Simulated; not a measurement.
# GeSiH2F2 at 2 levels of theory: results, times and hardware

GeSiH2F2 (SMILES [F][GeH]([F])[SiH]) has 6 atoms, and is taken here as neutral and with spin multiplicity 1. A run at the r²SCAN-D4/def2-SVP level (88 basis functions) finished in 1.1 s, on 2 threads of an Intel Xeon Platinum 8488C (Sapphire Rapids). Every run below took under ten seconds.

Neighbour distances: Ge–Si 2.40 Å, Ge–F 1.80 to 1.83 Å, Ge–H 1.56 Å, Si–H 1.50 Å. Single points, computed with an electronic-structure code. Hardware for each run: 2 threads of an Intel Xeon Platinum 8488C (Sapphire Rapids).

| Method | Basis | Energy (hartree) | HOMO–LUMO gap (eV) | Wall time | Notes |
| --- | --- | --- | --- | --- | --- |
| r²SCAN-D4 | def2-SVP (88 functions) | −2566.74537 | 2.24 | 1.1 s | no search from other starts |
| HF | STO-3G (39 functions) | −2534.50821 | – | 0.24 s |  |

No cost ratio is given, since the runs differ in settings.

The r²SCAN-D4/def2-SVP run was launched with `dft run input.yaml --threads 2 --pin off --max-ram 4350MiB --events-out events.jsonl --progress --plain --runs-dir runs`.

Each time is the wall time of a single run on a shared host, where other jobs can slow it. The times of the program are those of a development build of December 2026. Unless noted, its times include a search for a lower state from other starts. The results hold for the settings shown, and need not be converged.
